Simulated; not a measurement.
# AlSi2H2F2: results and run times by method

AlSi2H2F2 has 7 atoms, and is taken here as neutral and with spin multiplicity 2. A run at the r²SCAN-D4/def2-SVP level (92 basis functions) finished in 3.9 s, on 2 threads of an Intel Xeon Platinum 8259CL (Cascade Lake).

Neighbour distances include: Si–Si 2.30 Å, Al–Si 2.42 to 2.61 Å, Si–F 1.65 Å, Al–F 1.67 Å. Single points, run with an electronic-structure code. Settings: unrestricted. Each run used 2 threads of an Intel Xeon Platinum 8259CL (Cascade Lake).
- r²SCAN-D4 (def2-SVP, 92 functions; no search from other starts): 3.9 s; energy −1021.75942 hartree
- HF (STO-3G, 39 functions): 0.95 s; energy −1007.37274 hartree

No cost ratio is given, since the runs differ in settings. ⟨S²⟩ of the unrestricted determinant reaches 1.03, against 0.75 for a pure spin state.

The r²SCAN-D4/def2-SVP run was launched with `dft run input.yaml --threads 2 --pin off --max-ram 4350MiB --events-out events.jsonl --progress --plain --runs-dir runs`.

Times are wall-clock times, each measured once on a host shared with other jobs, which makes it rough. The times of the program are those of a development build of December 2026. Unless noted, its times include a search for a lower state from other starts. The results hold for the settings shown, and need not be converged.
